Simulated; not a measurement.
# AlPH3F3 at 3 levels of theory: results, times and hardware

AlPH3F3 (SMILES [F][AlH2-][PH+](F)F) has 8 atoms, and is taken here as neutral and with spin multiplicity 1. A run at the CCSD(T)/def2-SVP level (93 basis functions) took 4.2 s, on 2 threads of an Arm Neoverse V2. Every run below took under ten seconds.

Neighbour distances include: Al–P 2.52 Å, P–F 1.59 Å, Al–F 1.71 Å, P–H 1.42 Å. Single points, computed with an electronic-structure code. Each one ran with 2 threads of an Arm Neoverse V2.
- MP2 (def2-TZVPP, 219 functions; 13 frozen orbitals): 3.3 s; energy −883.99220 hartree, correlation energy −0.99305 hartree
- CCSD(T) (def2-SVP, 93 functions; 13 frozen orbitals): 4.2 s; energy −883.18187 hartree, correlation energy −0.79381 hartree

No ratio is drawn from the two times, since the runs differ in settings.

Another geometry was used too. Neighbour distances include: Al–P 2.60 Å, P–F 1.59 Å, Al–F 1.65 Å, P–H 1.41 Å. Single point, run with an electronic-structure code. Settings: def2-SVP (93 functions); no search from other starts. r²SCAN-D4 took 1.4 s on 2 threads of an Arm Neoverse V2. Result: energy −884.59435 hartree, HOMO–LUMO gap 4.63 eV.

The CCSD(T)/def2-SVP run was launched with `dft run input.yaml --threads 2 --pin off --max-ram 5220MiB --events-out events.jsonl --progress --plain --runs-dir runs`.

Times are wall-clock times, each measured once on a host shared with other jobs, which makes it rough. The program was a development build of December 2026, and later builds may differ in speed. Unless noted, its times include a search for a lower state from other starts. Results belong to these settings; their convergence is not shown here.
